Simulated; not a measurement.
# The cost of calculations on C3H3Mg

C3H3Mg (SMILES [CH]1=[C]2[CH2][Mg-]12) has 7 atoms, and is taken here with a charge of −1 and with spin multiplicity 1. A run at the r²SCAN-D4/def2-SVPD level (105 basis functions) took 2.9 s, on 2 threads of an Intel Xeon at 2.5 GHz (Skylake/Cascade Lake). Every run below took under ten seconds.

Neighbour distances: Mg–C 2.24 to 2.49 Å, C–C 1.28 to 1.41 Å, C–H 1.10 to 1.11 Å. Single points, run with an electronic-structure code. Each run used 2 threads of an Intel Xeon at 2.5 GHz (Skylake/Cascade Lake).

| Method | Basis | Energy (hartree) | HOMO–LUMO gap (eV) | Wall time | Notes |
| --- | --- | --- | --- | --- | --- |
| r²SCAN-D4 | def2-SVPD (105 functions) | −315.88185 | 2.12 | 2.9 s | no search from other starts |
| HF | STO-3G (27 functions) | −310.62047 | – | 0.42 s |  |

No ratio is drawn from the two times, since the runs differ in settings. The highest filled level lies above zero in at least one run, where the extra charge is then held only by the finite basis.

The r²SCAN-D4/def2-SVPD run was launched with `dft run input.yaml --threads 2 --pin off --max-ram 4350MiB --events-out events.jsonl --progress --plain --runs-dir runs`.

Times are wall-clock times, each measured once on a shared host, where other jobs can slow it. The times of the program are those of a development build of December 2026. Unless noted, its times include a search for a lower state from other starts. The results hold for the settings shown, and need not be converged.
